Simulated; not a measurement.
The cost of calculations on RuH6

RuH6 has 7 atoms, and is taken here with a charge of −4 and with spin multiplicity 3, which need not be its ground state. A run at the CCSD(T)/def2-TZVPPD level (158 basis functions) finished in 3.7 min, on 4 threads of an Arm Neoverse V1, building on an earlier run. Every run below took under five minutes.

Neighbour distances: Ru–H 2.02 Å. Single points, computed with an electronic-structure code. Settings: unrestricted; no search from other starts. Hardware for each run: 4 threads of an Arm Neoverse V1.

Method      Basis                        Energy (hartree)  Correlation energy (hartree)  Wall time  Notes
BLYP-D4     def2-TZVPD (94 functions)    −97.97793         –                             11 s       core potential; started from an earlier run
PBE-D4      def2-TZVPD (94 functions)    −97.77705         –                             11 s       core potential; started from an earlier run
r²SCAN-D4   def2-TZVPD (94 functions)    −97.61018         –                             27 s       core potential; started from an earlier run
HF          STO-3G (33 functions)        −4398.97759       –                             0.40 s
BHLYP-D4    def2-TZVPD (94 functions)    −97.57328         –                             10 s       core potential; started from an earlier run
r²SCAN0-D4  def2-TZVPD (94 functions)    −97.54494         –                             16 s       core potential; started from an earlier run
ωB97M-V     def2-TZVPD (94 functions)    −97.35228         –                             33 s       core potential; started from an earlier run
B2PLYP      def2-TZVPD (94 functions)    −97.31252         –                             11 s       no frozen orbitals; core potential; started from an earlier run
MP2         def2-TZVPD (94 functions)    −97.04357         −0.58342                      4.9 s      no frozen orbitals; core potential; started from an earlier run
RPA@PBE     def2-TZVPD (94 functions)    −97.37414         −0.98506                      17 s       no frozen orbitals; core potential; started from an earlier run
CCSD(T)     def2-TZVPPD (158 functions)  −97.26828         −0.79987                      3.7 min    no frozen orbitals; core potential; started from an earlier run

No ratio to PBE-D4/def2-TZVPD is drawn for the higher levels, because of different settings or a start from an earlier run. The highest filled level lies above zero in at least one run, where the extra charge is then held only by the finite basis. ⟨S²⟩ of the unrestricted determinant reaches 2.28, against 2.00 for a pure spin state. The T1 diagnostic reaches 0.053, so coupled cluster is less dependable here than usual.

The CCSD(T)/def2-TZVPPD run was launched with:
    dft run in.yaml --threads 4 --pin off --events-out ev --progress --plain --max-ram 3916MiB

Times are wall-clock times, each measured once on a host shared with other jobs, which makes it rough. The times of the program are those of a development build of December 2026. Results belong to these settings; their convergence is not shown here.
